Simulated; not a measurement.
# How long does r²SCAN take for TiMo?

The system is a crystal of composition TiMo. A run at the r²SCAN level (4 atoms, 12×12×6 k mesh) needed 31 s, on 1 thread of an Arm Neoverse V1. Every run below took under five minutes.

Cell: 4 atoms, space group P4/nmm, edges of 3.154, 3.154 and 6.534 Å, angles of 90°, 16.25 Å³ per atom. Single points with forces and stress, computed with an electronic-structure code. Settings: a 12×12×6 k mesh; no spin polarisation. Hardware for each run: 1 thread of an Arm Neoverse V1.

| Method | Basis | Gap (eV) | Pressure (GPa) | Largest force (eV/Å) | Wall time | Notes |
| --- | --- | --- | --- | --- | --- | --- |
| PBE | PAW, 420 eV | none | 0.0 | 0.001 | 72 s | also bands on a path, DOS, Bader charges, populations and fields on a grid |
| r²SCAN | PAW, 500 eV | none | −1.7 | 0.136 | 31 s |  |

No cost ratio is given, since the runs differ in settings.

The r²SCAN run was launched with `dft run input.yaml --threads 1 --pin off --max-ram 2560MiB --backend cpu --events-out ev --progress --plain --runs-dir out`.

Each time is the wall time of a single run on a shared host, where other jobs can slow it. The program was a development build of December 2026, and later builds may differ in speed. Results belong to these settings; their convergence is not shown here.
